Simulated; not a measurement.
# What r²SCAN and CCSD(T) cost for C5H9BSi

C5H9BSi (SMILES BC1=CC=C([SiH3])C1) has 16 atoms, and is taken here as neutral and with spin multiplicity 1. A run at the CCSD(T)/def2-SVP level (147 basis functions) finished in 2.2 min, on 2 threads of an AMD EPYC (Zen 3).

Neighbour distances include: Si–C 1.88 Å, C–C 1.38 to 1.51 Å, B–C 1.53 Å, Si–H 1.50 to 1.51 Å. Single points, computed with an electronic-structure code. Hardware for each run: 2 threads of an AMD EPYC (Zen 3).
- MP2 (def2-TZVPP, 354 functions; 11 frozen orbitals): 61 s; energy −509.26164 hartree, correlation energy −1.02510 hartree
- CCSD(T) (def2-SVP, 147 functions; 11 frozen orbitals): 2.2 min; energy −508.84969 hartree, correlation energy −0.95066 hartree

No cost ratio is given, since the runs differ in settings.

Another geometry was used too. Neighbour distances include: Si–C 1.87 Å, C–C 1.36 to 1.50 Å, B–C 1.52 Å, Si–H 1.47 Å. Single point, run with an electronic-structure code. Settings: def2-SVP (147 functions); no search from other starts. r²SCAN-D4 took 8.2 s on 2 threads of an AMD EPYC (Zen 3). Result: energy −509.81837 hartree, HOMO–LUMO gap 3.30 eV.

The CCSD(T)/def2-SVP run was launched with `dft run input.yaml --threads 2 --pin off --max-ram 5220MiB --events-out events.jsonl --progress --plain --runs-dir runs`.

Times are wall-clock times, each measured once on a host shared with other jobs, which makes it rough. The times of the program are those of a development build of December 2026. Unless noted, its times include a search for a lower state from other starts. The results hold for the settings shown, and need not be converged.
